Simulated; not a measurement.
# The cost of calculations on CsLi2GaN2

The system is a periodic cell of composition CsLi2GaN2. A run at the r²SCAN level (12 atoms, 6×6×4 k mesh) took 3.1 min, on 1 thread of an AMD EPYC 9R45 (Zen 5). Every run below took under five minutes.

Cell: 12 atoms, space group P-1, edges of 6.306, 6.578 and 7.634 Å, angles of 73.7°, 72.4° and 68.1°, 22.92 Å³ per atom. Single points with forces and stress, run with an electronic-structure code. Settings: no spin polarisation. Each one ran with 1 thread of an AMD EPYC 9R45 (Zen 5).
- PBE (plane waves to 420 eV with PAW; 4×2×2 mesh): 4.4 s; gap 1.09 eV, pressure 0.0 GPa, largest force 0.009 eV/Å
- r²SCAN (plane waves to 500 eV with PAW; 6×6×4 mesh; also bands on a path, DOS, populations and fields on a grid): 3.1 min; gap 1.35 eV, pressure −1.2 GPa, largest force 0.425 eV/Å

No cost ratio is given, since the runs differ in settings.

The r²SCAN run was launched with `dft run input.yaml --threads 1 --pin off --max-ram 2560MiB --backend cpu --events-out ev --progress --plain --runs-dir out`.

Each time is the wall time of a single run on a host shared with other jobs, which makes it rough. The program was a development build of December 2026, and later builds may differ in speed. Gaps are read on the k mesh, which can miss the band edges. Results belong to these settings; their convergence is not shown here.
